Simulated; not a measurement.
# Timings for AlNH3Cl: PBE, CCSD(T) and more

AlNH3Cl has 6 atoms, and is taken here as neutral and with spin multiplicity 1. A run at the CCSD(T)/def2-TZVPP level (157 basis functions) needed 74 s, on 4 threads of an Arm Neoverse N1.

Neighbour distances: Al–Cl 2.17 Å, Al–N 1.58 Å, Al–H 1.58 Å, N–H 0.94 Å. No bond of normal length joins AlNH2Cl and H, which come within 1.29 Å. The geometry need not be a minimum. Single points with forces, computed with an electronic-structure code. Settings: def2-TZVPP (157 functions). Each run used 4 threads of an Arm Neoverse N1.

| Method | Energy (hartree) | Correlation energy (hartree) | HOMO–LUMO gap (eV) | Dipole (D) | Wall time | Notes |
| --- | --- | --- | --- | --- | --- | --- |
| BLYP-D4 | −759.26206 | – | – | 2.98 | 1.6 s |  |
| PBE-D4 | −758.87793 | – | – | 3.03 | 1.6 s |  |
| B97M-V | −759.08868 | – | – | 3.02 | 6.5 s |  |
| r²SCAN-D4 | −759.18489 | – | – | 3.09 | 3.4 s |  |
| PBE0-D4 | −758.94106 | – | 7.68 | 3.11 | 2.2 s |  |
| ωB97M-V | −759.20799 | – | – | 3.10 | 6.5 s |  |
| CCSD(T) | −758.24011 | −0.54018 | – | – | 74 s | 11 frozen orbitals |

With matching settings and hardware, r²SCAN-D4 took about 2.1 times as long as PBE-D4, ωB97M-V about 4.0 times and CCSD(T) about 46 times.

The CCSD(T) run was launched with `dft run in.yaml --threads 4 --pin off --events-out ev --progress --plain --max-ram 5222MiB`.

Times are wall-clock times, each measured once on a shared host, where other jobs can slow it. The program was a development build of December 2026, and later builds may differ in speed. Unless noted, its times include a search for a lower state from other starts. Results belong to these settings; their convergence is not shown here.
